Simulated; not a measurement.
# GaSiH3OF2: results and run times by method

GaSiH3OF2 (SMILES F[SiH](F)[O][GaH2]) has 8 atoms, and is taken here as neutral and with spin multiplicity 1. A run at the CCSD(T)/def2-SVP level (107 basis functions) took 11 s, on 2 threads of an Arm Neoverse V1. Every run below took under a minute.

Neighbour distances include: Ga–O 1.80 Å, Si–F 1.61 Å, Si–O 1.62 Å, Ga–H 1.56 Å. Single points, run with an electronic-structure code. Each run used 2 threads of an Arm Neoverse V1.

| Method | Basis | Energy (hartree) | Correlation energy (hartree) | HOMO–LUMO gap (eV) | Dipole (D) | Wall time | Notes |
| --- | --- | --- | --- | --- | --- | --- | --- |
| PBE0 | def2-TZVPD (244 functions) | −2490.75832 | – | 7.20 | 2.41 | 11 s | also forces |
| MP2 | def2-TZVPP (225 functions) | −2489.11173 | −1.07733 | – | – | 5.4 s | 17 frozen orbitals |
| CCSD(T) | def2-SVP (107 functions) | −2488.20194 | −0.88887 | – | – | 11 s | 17 frozen orbitals |

No ratio to PBE0/def2-TZVPD is drawn for MP2/def2-TZVPP or CCSD(T)/def2-SVP, since the runs differ in settings.

Another geometry was used too. Neighbour distances include: Ga–O 1.75 Å, Si–F 1.59 Å, Si–O 1.61 Å, Ga–H 1.55 Å. Single point, run with an electronic-structure code. Settings: def2-SVP (107 functions); no search from other starts. r²SCAN-D4 took 2.1 s on 2 threads of an Arm Neoverse V1. Result: energy −2490.53978 hartree, HOMO–LUMO gap 5.54 eV.

The CCSD(T)/def2-SVP run was launched with `dft run input.yaml --threads 2 --pin off --max-ram 5220MiB --events-out events.jsonl --progress --plain --runs-dir runs`.

Each time is the wall time of a single run on a shared host, where other jobs can slow it. The program was a development build of December 2026, and later builds may differ in speed. Unless noted, its times include a search for a lower state from other starts. Results belong to these settings; their convergence is not shown here.
